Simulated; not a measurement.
# What HF and r²SCAN cost for SnSi2H3OBr

SnSi2H3OBr (SMILES Br[SiH]1O[SiH]=[SnH]1) has 8 atoms, and is taken here as neutral and with spin multiplicity 1. A run at the r²SCAN-D4/def2-SVP level (123 basis functions) needed 2.7 s, on 2 threads of an Intel Xeon Platinum 8259CL (Cascade Lake).

Neighbour distances include: Sn–Si 2.63 to 2.64 Å, Si–Br 2.23 Å, Si–O 1.59 to 1.72 Å, Sn–H 1.78 Å. Single points, run with an electronic-structure code. Each run used 2 threads of an Intel Xeon Platinum 8259CL (Cascade Lake).
- r²SCAN-D4 (def2-SVP, 123 functions; no search from other starts; core potential): 2.7 s; energy −3443.95913 hartree, HOMO–LUMO gap 1.94 eV
- HF (STO-3G, 71 functions): 1.3 s; energy −9154.79514 hartree

No ratio is drawn from the two times, since the runs differ in settings.

The r²SCAN-D4/def2-SVP run was launched with `dft run input.yaml --threads 2 --pin off --max-ram 4350MiB --events-out events.jsonl --progress --plain --runs-dir runs`.

Each time is the wall time of a single run on a host shared with other jobs, which makes it rough. The times of the program are those of a development build of December 2026. Unless noted, its times include a search for a lower state from other starts. The results hold for the settings shown, and need not be converged.
